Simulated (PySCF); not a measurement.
# C6H8O at 2 levels of theory: results, times and hardware

C6H8O (SMILES C=C=C=CCOC) has 15 atoms, and is taken here as neutral and with spin multiplicity 1. An NMR calculation at the PBE0/pcSseg-1 level (159 basis functions) took 12 s in PySCF, on 1 thread of an AMD EPYC 7R13 (Zen 3).

Neighbour distances: C–O 1.40 to 1.41 Å, C–C 1.26 to 1.50 Å, C–H 1.08 to 1.11 Å. NMR calculations, run with PySCF 2.14.0 (with in-house routines). Settings: density fitting. Each one ran with 1 thread of an AMD EPYC 7R13 (Zen 3).
- PBE (6-31++G**, 174 functions; also field gradients and a triplet excitation): 29 s; mean C shielding 84.1 ppm, mean H shielding 27.09 ppm, HOMO–LUMO gap 3.43 eV
- PBE0 (pcSseg-1, 159 functions): 12 s; mean C shielding 66.2 ppm, mean H shielding 27.18 ppm, HOMO–LUMO gap 5.37 eV

No ratio is drawn from the two times, since the runs differ in settings.

Times are wall-clock times, each measured once on a host shared with other jobs, which makes it rough. The results hold for the settings shown, and need not be converged.
